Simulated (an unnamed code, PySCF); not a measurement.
# How long does PBE0 take for C4H14BN?

C4H14BN (SMILES [BH3-][NH+](C)C(C)C) has 20 atoms, and is taken here as neutral and with spin multiplicity 1. An NMR calculation at the PBE0/pcSseg-1 level (172 basis functions) took 22 s in PySCF, on 1 thread of an Intel Xeon Platinum 8488C (Sapphire Rapids).

Neighbour distances include: C–N 1.46 to 1.48 Å, B–N 1.65 Å, C–C 1.52 to 1.53 Å, N–H 1.02 Å. NMR calculations, run with PySCF 2.14.0 (with in-house routines). Settings: pcSseg-1 (172 functions); density fitting.
- LDA (also field gradients): 24 s on 1 thread of an Arm Neoverse V2; mean C shielding 150.8 ppm, mean H shielding 29.33 ppm, HOMO–LUMO gap 5.98 eV
- PW91 (continuum solvent, acetone): 15 s on 1 thread of an Intel Xeon Platinum 8488C (Sapphire Rapids); mean C shielding 149.2 ppm, mean H shielding 29.74 ppm, HOMO–LUMO gap 7.12 eV
- PBE0 (also field gradients and fields on a grid): 22 s on 1 thread of an Intel Xeon Platinum 8488C (Sapphire Rapids); mean C shielding 155.4 ppm, mean H shielding 29.86 ppm, HOMO–LUMO gap 8.37 eV

No ratio to LDA is drawn for PBE0, since the runs differ in hardware and settings.

Another geometry was used too. Neighbour distances include: C–N 1.46 to 1.48 Å, C–C 1.52 Å, B–N 1.66 Å, N–H 1.02 Å. Single point, computed with the unnamed code. Settings: def2-SVP (154 functions); no search from other starts; r²SCAN-D4. Result: energy −240.11883 hartree.

The r²SCAN-D4/def2-SVP run was launched with `dft run input.yaml --threads 4 --pin off --max-ram 7830MiB --events-out events.jsonl --progress --plain --runs-dir runs`.

Times are wall-clock times, each measured once on a host shared with other jobs, which makes it rough. The unnamed code was a development build of December 2026. Results belong to these settings; their convergence is not shown here.
